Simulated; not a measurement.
# ZnGa2Se4 at 2 levels of theory: results, times and hardware

The system is a crystal of composition ZnGa2Se4. A relaxation of cell and atoms at the r²SCAN+rVV10 level (7 atoms, 6×6×6 k mesh) needed 2.2 min, on 4 threads of an Intel Xeon Platinum 8259CL (Cascade Lake). Every run below took under five minutes.

Starting cell: 7 atoms, space group I422, edges of 5.899 Å, angles of 105.8°, 105.8° and 117.1°, 22.27 Å³ per atom. Relaxation of cell and atoms, run with an electronic-structure code. Settings: plane waves to 500 eV with PAW; a 6×6×6 k mesh; no spin polarisation. r²SCAN+rVV10 took 2.2 min on 4 threads of an Intel Xeon Platinum 8259CL (Cascade Lake). Result: relaxed volume 22.79 Å³/atom, no gap.

Starting cell: 7 atoms, space group I422, edges of 6.101 Å, angles of 104°, 104° and 121.1°, 24.20 Å³ per atom. Relaxation of cell and atoms, computed with an electronic-structure code. Settings: plane waves to 420 eV with PAW; a 4×4×4 k mesh; no spin polarisation. PBEsol took 31 s on 4 threads of an Intel Xeon Platinum 8259CL (Cascade Lake). Result: relaxed volume 22.27 Å³/atom, no gap.

The r²SCAN+rVV10 run was launched with `dft run input.yaml --threads 4 --pin off --max-ram 4608MiB --backend cpu --events-out ev --progress --plain --runs-dir out`.

Each time is the wall time of a single run on a host shared with other jobs, which makes it rough. The program was a development build of December 2026, and later builds may differ in speed. Results belong to these settings; their convergence is not shown here.
